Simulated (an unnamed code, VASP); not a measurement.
# What PBE and HSE06 cost for GaAl3N4

The system is a crystal of composition GaAl3N4. A run at the HSE06 level (8 atoms, 4×4×4 k mesh) needed 26 s in the unnamed code, on 4 threads of an Arm Neoverse V1.

Cell: 8 atoms, space group Pm-3m, edges of 4.088 Å, angles of 90°, 8.54 Å³ per atom. Single points with forces, stress and bands on a path, run with the unnamed code. Settings: no spin polarisation. Hardware for each run: 4 threads of an Arm Neoverse V1.

| Method | Basis | k mesh | Gap (eV) | Pressure (GPa) | Wall time | Notes |
| --- | --- | --- | --- | --- | --- | --- |
| PBE | PAW, 420 eV | 6×6×6 | 1.92 | 6.9 | 1.6 s |  |
| r²SCAN | PAW, 500 eV | 6×6×6 | 2.52 | 0.0 | 2.4 s | also fields on a grid |
| HSE06 | PAW, 420 eV | 4×4×4 | 3.33 | −1.5 | 26 s |  |
| PBE0 | PAW, 420 eV | 4×4×4 | 4.04 | −1.6 | 26 s |  |

No ratio to PBE is drawn for r²SCAN, HSE06 or PBE0, since the runs differ in settings.

Starting cell: 8 atoms, space group Pm-3m, edges of 4.094 Å, angles of 90°, 8.58 Å³ per atom. Relaxation of cell and atoms, computed with VASP 6.6.1. Settings: plane waves to 660 eV with PAW (Al, Ga_d, N); a 6×6×6 k mesh; no spin polarisation; r²SCAN+rVV10. Result: relaxed volume 8.51 Å³/atom, gap 2.52 eV.

r²SCAN+rVV10 includes a first relaxation with PBE.

The HSE06 run was launched with `dft run input.yaml --threads 4 --pin off --max-ram 5529MiB --backend cpu --events-out ev --progress --plain --runs-dir out`.

Times are wall-clock times, each measured once on a host shared with other jobs, which makes it rough. The unnamed code was a development build of December 2026, and later builds may differ in speed. Gaps are read on the k mesh, which can miss the band edges. Results belong to these settings; their convergence is not shown here.
